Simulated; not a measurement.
# Timings for KSiNH3F: HF and r²SCAN

KSiNH3F (SMILES F[SiH]=[NH+][KH-]) has 7 atoms, and is taken here as neutral and with spin multiplicity 1. A run at the r²SCAN-D4/def2-SVP level (85 basis functions) finished in 3.6 s, on 2 threads of an Intel Xeon at 2.5 GHz (Skylake/Cascade Lake). Every run below took under ten seconds.

Neighbour distances include: K–N 2.87 Å, Si–F 1.60 Å, Si–N 1.61 Å, K–H 1.82 Å. Single points, computed with an electronic-structure code. Hardware for each run: 2 threads of an Intel Xeon at 2.5 GHz (Skylake/Cascade Lake).

| Method | Basis | Energy (hartree) | Wall time | Notes |
| --- | --- | --- | --- | --- |
| r²SCAN-D4 | def2-SVP (85 functions) | −1045.34028 | 3.6 s | no search from other starts |
| HF | STO-3G (35 functions) | −1032.04810 | 0.74 s |  |

No cost ratio is given, since the runs differ in settings.

The r²SCAN-D4/def2-SVP run was launched with `dft run input.yaml --threads 2 --pin off --max-ram 4350MiB --events-out events.jsonl --progress --plain --runs-dir runs`.

Each time is the wall time of a single run on a shared host, where other jobs can slow it. The program was a development build of December 2026, and later builds may differ in speed. Unless noted, its times include a search for a lower state from other starts. Results belong to these settings; their convergence is not shown here.
